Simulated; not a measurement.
# CH3BClLiSi: results and run times by method

CH3BClLiSi has 8 atoms, and is taken here as neutral and with spin multiplicity 1. A run at the r²SCAN-D4/def2-SVP level (88 basis functions) finished in 8.4 s, on 1 thread of an AMD EPYC (Zen 3). Every run below took under ten seconds.

Neighbour distances include: Si–Cl 2.20 Å, Li–Cl 2.30 Å, B–Si 1.91 Å, B–C 1.34 Å. Single points, run with an electronic-structure code. Each run used 1 thread of an AMD EPYC (Zen 3).

| Method | Basis | Energy (hartree) | Wall time | Notes |
| --- | --- | --- | --- | --- |
| r²SCAN-D4 | def2-SVP (88 functions) | −821.59525 | 8.4 s | no search from other starts |
| HF | STO-3G (36 functions) | −811.05465 | 1.3 s |  |

No ratio is drawn from the two times, since the runs differ in settings.

The r²SCAN-D4/def2-SVP run was launched with `dft run input.yaml --threads 1 --pin off --max-ram 2610MiB --events-out events.jsonl --progress --plain --runs-dir runs`.

Each time is the wall time of a single run on a shared host, where other jobs can slow it. The program was a development build of December 2026, and later builds may differ in speed. Unless noted, its times include a search for a lower state from other starts. Results belong to these settings; their convergence is not shown here.
